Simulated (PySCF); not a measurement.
# The cost of calculations on ErBr2

ErBr2 has 3 atoms, and is taken here with a charge of +1 and with spin multiplicity 1. A run at the M06-L level (97 basis functions) took 5.2 s in PySCF, on 2 threads of an Arm Neoverse V1, building on an earlier run. Every run below took under ten seconds.

Neighbour distances: Er–Br 2.50 Å. Single points with forces, run with PySCF 2.14.0. Settings: Er lcecp-1-SVP with ECP57, Br def2-SVP (97 functions); density fitting; 11 f electrons in the core, outside the multiplicity; started from an earlier run. Each one ran with 2 threads of an Arm Neoverse V1.

| Method | Energy (hartree) | HOMO–LUMO gap (eV) | Wall time |
| --- | --- | --- | --- |
| PBE | −5185.05632 | 3.08 | 4.5 s |
| M06-L | −5185.63987 | 4.11 | 5.2 s |

No cost ratio is given, because of a start from an earlier run.

The M06-L run was launched with `OMP_NUM_THREADS=2 python run.py`.

Times are wall-clock times, each measured once on a host shared with other jobs, which makes it rough. Results belong to these settings; their convergence is not shown here.
